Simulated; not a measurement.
# What HF and r²SCAN cost for SiNH3OF

SiNH3OF (SMILES F.[H]N=[SiH][O-]) has 7 atoms, and is taken here with a charge of −1 and with spin multiplicity 1. A run at the r²SCAN-D4/def2-SVPD level (114 basis functions) took 0.68 s, on 2 threads of an AMD EPYC 9R45 (Zen 5).

Neighbour distances include: Si–O 1.56 Å, Si–N 1.63 Å, Si–H 1.47 Å, F–H 1.10 Å. No bond of normal length joins HF and SiNH2O, which come within 1.25 Å. Single points, run with an electronic-structure code. Hardware for each run: 2 threads of an AMD EPYC 9R45 (Zen 5).
- r²SCAN-D4 (def2-SVPD, 114 functions; no search from other starts): 0.68 s; energy −520.83862 hartree
- HF (STO-3G, 27 functions): 0.08 s; energy −512.68310 hartree

No ratio is drawn from the two times, since the runs differ in settings.

The r²SCAN-D4/def2-SVPD run was launched with `dft run input.yaml --threads 2 --pin off --max-ram 4350MiB --events-out events.jsonl --progress --plain --runs-dir runs`.

Times are wall-clock times, each measured once on a shared host, where other jobs can slow it. The program was a development build of December 2026, and later builds may differ in speed. Unless noted, its times include a search for a lower state from other starts. Results belong to these settings; their convergence is not shown here.
